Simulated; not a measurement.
# How long does BHLYP take for C4H3F5?

C4H3F5 has 12 atoms, and is taken here with a charge of −1 and with spin multiplicity 2. A run at the BHLYP-D3(BJ)/def2-TZVP level (297 basis functions) needed 32 s, on one NVIDIA H100 GPU and 2 threads of an AMD EPYC 7R13 (Zen 3). Every run below took under a minute.

Neighbour distances: C–F 1.34 to 1.35 Å, C–C 1.53 to 1.54 Å, C–H 1.09 Å. Single points with forces, computed with an electronic-structure code.

| Method | Basis | Energy (hartree) | Wall time | Hardware | Notes |
| --- | --- | --- | --- | --- | --- |
| PBEsol-D4 | def2-mTZVPP (211 functions) | −650.85819 | 23 s | 2 threads, AMD EPYC 7R13 (Zen 3) | unrestricted; density fitting |
| BHLYP-D3(BJ) | def2-TZVP (297 functions) | −653.34497 | 32 s | 1 × NVIDIA H100 + 2 threads, AMD EPYC 7R13 (Zen 3) | restricted open-shell |

No cost ratio is given, since the runs differ in hardware and settings.

The BHLYP-D3(BJ)/def2-TZVP run was launched with `dft run in.yaml --threads 2 --pin off --events-out ev --progress --plain --max-ram 32768MiB --backend cuda --devices 0, --max-vram 18GiB`.

Each time is the wall time of a single run on a host shared with other jobs, which makes it rough. Other jobs may have used the GPU too. The program was a development build of December 2026, and later builds may differ in speed. Unless noted, its times include a search for a lower state from other starts. The results hold for the settings shown, and need not be converged.
